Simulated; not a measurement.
# AlNHOI: results and run times by method

AlNHOI (SMILES [I][Al]1[NH][O]1) has 5 atoms, and is taken here as neutral and with spin multiplicity 1. A run at the CCSD(T)/def2-TZVP level (155 basis functions) took 3.0 min, on 1 thread of an AMD EPYC (Zen 3).

Neighbour distances include: Al–I 2.43 Å, Al–O 1.70 Å, Al–N 1.79 Å, N–O 1.63 Å. Single points, computed with an electronic-structure code. Settings: core potential. Each run used 1 thread of an AMD EPYC (Zen 3).

| Method | Basis | Energy (hartree) | Correlation energy (hartree) | HOMO–LUMO gap (eV) | Dipole (D) | Wall time | Notes |
| --- | --- | --- | --- | --- | --- | --- | --- |
| PBE0 | def2-TZVPD (188 functions) | −670.53830 | – | 4.66 | 3.80 | 15 s | also forces |
| CCSD(T) | def2-TZVP (155 functions) | −669.54304 | −1.01877 | – | – | 3.0 min | 11 frozen orbitals |

No cost ratio is given, since the runs differ in settings.

Another geometry was used too. Neighbour distances include: Al–I 2.49 Å, Al–O 1.66 Å, Al–N 1.74 Å, N–O 1.58 Å. Single point, computed with an electronic-structure code. Settings: def2-SVP (77 functions); no search from other starts; core potential. r²SCAN-D4 took 4.5 s on 1 thread of an AMD EPYC (Zen 3). Result: energy −670.53925 hartree.

The CCSD(T)/def2-TZVP run was launched with `dft run input.yaml --threads 1 --pin off --max-ram 2610MiB --events-out events.jsonl --progress --plain --runs-dir runs`.

Times are wall-clock times, each measured once on a host shared with other jobs, which makes it rough. The times of the program are those of a development build of December 2026. Unless noted, its times include a search for a lower state from other starts. The results hold for the settings shown, and need not be converged.
